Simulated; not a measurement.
# What PBE and PBE0 cost for C5H13B

C5H13B has 19 atoms, and is taken here as neutral and with spin multiplicity 3, which need not be its ground state. A run at the PBE0-D4/def2-TZVP level (264 basis functions) took 12 s, on 4 threads of an Arm Neoverse V1. Every run below took under a minute.

Neighbour distances: C–C 1.54 Å, B–C 1.58 to 1.59 Å, C–H 1.11 to 1.12 Å. Single points, run with an electronic-structure code. Settings: def2-TZVP (264 functions); unrestricted; no search from other starts. Each one ran with 4 threads of an Arm Neoverse V1.

| Method | Energy (hartree) | Wall time | Notes |
| --- | --- | --- | --- |
| PBE-D4 | −222.79136 | 7.0 s | started from an earlier run |
| r²SCAN-D4 | −222.96858 | 12 s | started from an earlier run |
| PBE0-D4 | −222.82771 | 12 s |  |

No ratio to PBE-D4 is drawn for r²SCAN-D4 or PBE0-D4, because of different settings or a start from an earlier run.

The PBE0-D4 run was launched with `dft run in.yaml --threads 4 --pin off --events-out ev --progress --plain --max-ram 4787MiB`.

Each time is the wall time of a single run on a host shared with other jobs, which makes it rough. The times of the program are those of a development build of December 2026. The results hold for the settings shown, and need not be converged.
